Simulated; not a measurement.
# C2H3AgClN: results and run times by method

C2H3AgClN has 8 atoms, and is taken here with a charge of −1 and with spin multiplicity 2. A run at the PBE0-D4/def2-TZVPD level (224 basis functions) took 17 s, on 4 threads of an Arm Neoverse V1, building on an earlier run. Every run below took under a minute.

Neighbour distances include: Ag–Cl 2.28 Å, Ag–N 2.08 Å, C–N 1.15 Å, C–C 1.45 Å. Single points, run with an electronic-structure code. Settings: def2-TZVPD (224 functions); unrestricted; no search from other starts; core potential; started from an earlier run. Each one ran with 4 threads of an Arm Neoverse V1.

| Method | Energy (hartree) | Wall time |
| --- | --- | --- |
| PBE-D4 | −739.74725 | 12 s |
| r²SCAN-D4 | −740.02197 | 33 s |
| PBE0-D4 | −739.76394 | 17 s |

No ratio to PBE-D4 is drawn for r²SCAN-D4 or PBE0-D4, because of a start from an earlier run. The highest filled level lies above zero in at least one run, where the extra charge is then held only by the finite basis.

The PBE0-D4 run was launched with `dft run in.yaml --threads 4 --pin off --events-out ev --progress --plain --max-ram 3916MiB`.

Times are wall-clock times, each measured once on a shared host, where other jobs can slow it. The program was a development build of December 2026, and later builds may differ in speed. The results hold for the settings shown, and need not be converged.
